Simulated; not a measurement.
# GeH3I at 11 levels of theory: results, times and hardware

GeH3I (SMILES [GeH3][I]) has 5 atoms, and is taken here as neutral and with spin multiplicity 1. A run at the CCSD(T)/def2-TZVPP level (140 basis functions) needed 8.0 s, on 4 threads of an Intel Xeon Platinum 8488C (Sapphire Rapids). Every run below took under ten seconds.

Neighbour distances: Ge–I 2.51 Å, Ge–H 1.53 Å. Single points, run with an electronic-structure code. Settings: core potential. Each run used 4 threads of an Intel Xeon Platinum 8488C (Sapphire Rapids).

| Method | Basis | Energy (hartree) | Correlation energy (hartree) | HOMO–LUMO gap (eV) | Dipole (D) | Wall time | Notes |
| --- | --- | --- | --- | --- | --- | --- | --- |
| BLYP-D4 | def2-TZVPP (140 functions) | −2376.54115 | – | 4.44 | – | 0.70 s |  |
| revPBE-D4 | def2-TZVPP (140 functions) | −2376.43045 | – | 4.59 | – | 0.65 s |  |
| B97M-V | def2-TZVPP (140 functions) | −2376.14058 | – | 5.14 | – | 2.0 s |  |
| r²SCAN-D4 | def2-TZVPP (140 functions) | −2376.64885 | – | 5.09 | 1.58 | 1.5 s | also forces |
| CAM-B3LYP-D4 | def2-TZVPP (140 functions) | −2376.66779 | – | 8.72 | – | 1.4 s |  |
| HSE06-D4 | def2-TZVPP (140 functions) | −2376.29282 | – | 5.76 | – | 1.7 s |  |
| PBE0-D4 | def2-TZVPP (140 functions) | −2376.29445 | – | 6.52 | – | 0.85 s |  |
| B2PLYP | def2-TZVPP (140 functions) | −2376.00269 | – | – | – | 2.7 s | 13 frozen orbitals |
| MP2 | def2-QZVPP (261 functions) | −2375.04783 | −1.19505 | – | – | 6.5 s | 13 frozen orbitals |
| RPA@PBE | def2-TZVPP (140 functions) | −2374.82331 | −1.05357 | – | – | 1.6 s | 13 frozen orbitals |
| CCSD(T) | def2-TZVPP (140 functions) | −2374.57263 | −0.76364 | – | – | 8.0 s | 13 frozen orbitals |

At the same numerical settings on the same kind of machine, B2PLYP/def2-TZVPP took about 1.3 times as long as B97M-V/def2-TZVPP, RPA@PBE/def2-TZVPP about 0.80 times and CCSD(T)/def2-TZVPP about 4.0 times. A ratio under one can come from fewer iterations or a quieter host. No ratio to B97M-V/def2-TZVPP is drawn for PBE0-D4/def2-TZVPP or MP2/def2-QZVPP, because of different settings or a very short run.

The CCSD(T)/def2-TZVPP run was launched with `dft run in.yaml --threads 4 --pin off --events-out ev --progress --plain --max-ram 10444MiB`.

Times are wall-clock times, each measured once on a host shared with other jobs, which makes it rough. The times of the program are those of a development build of December 2026. Unless noted, its times include a search for a lower state from other starts. The results hold for the settings shown, and need not be converged.
